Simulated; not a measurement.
# CHSi2Sn at 2 levels of theory: results, times and hardware

CHSi2Sn (SMILES C#[Si][Si]#[Sn]) has 5 atoms, and is taken here as neutral and with spin multiplicity 2. A run at the r²SCAN-D4/def2-SVP level (81 basis functions) took 6.3 s, on 1 thread of an Intel Xeon 6975P-C (Granite Rapids). Every run below took under a minute.

Neighbour distances: Sn–Si 2.36 Å, Si–Si 2.23 Å, Si–C 1.72 Å, C–H 1.09 Å. Single points, computed with an electronic-structure code. Settings: unrestricted. Hardware for each run: 1 thread of an Intel Xeon 6975P-C (Granite Rapids).

| Method | Basis | Energy (hartree) | Wall time | Notes |
| --- | --- | --- | --- | --- |
| r²SCAN-D4 | def2-SVP (81 functions) | −831.60520 | 6.3 s | no search from other starts; core potential |
| HF | STO-3G (51 functions) | −6572.21913 | 10 s |  |

No cost ratio is given, since the runs differ in settings. ⟨S²⟩ of the unrestricted determinant reaches 2.81, against 0.75 for a pure spin state.

The r²SCAN-D4/def2-SVP run was launched with `dft run input.yaml --threads 1 --pin off --max-ram 2610MiB --events-out events.jsonl --progress --plain --runs-dir runs`.

Times are wall-clock times, each measured once on a host shared with other jobs, which makes it rough. The times of the program are those of a development build of December 2026. Unless noted, its times include a search for a lower state from other starts. The results hold for the settings shown, and need not be converged.
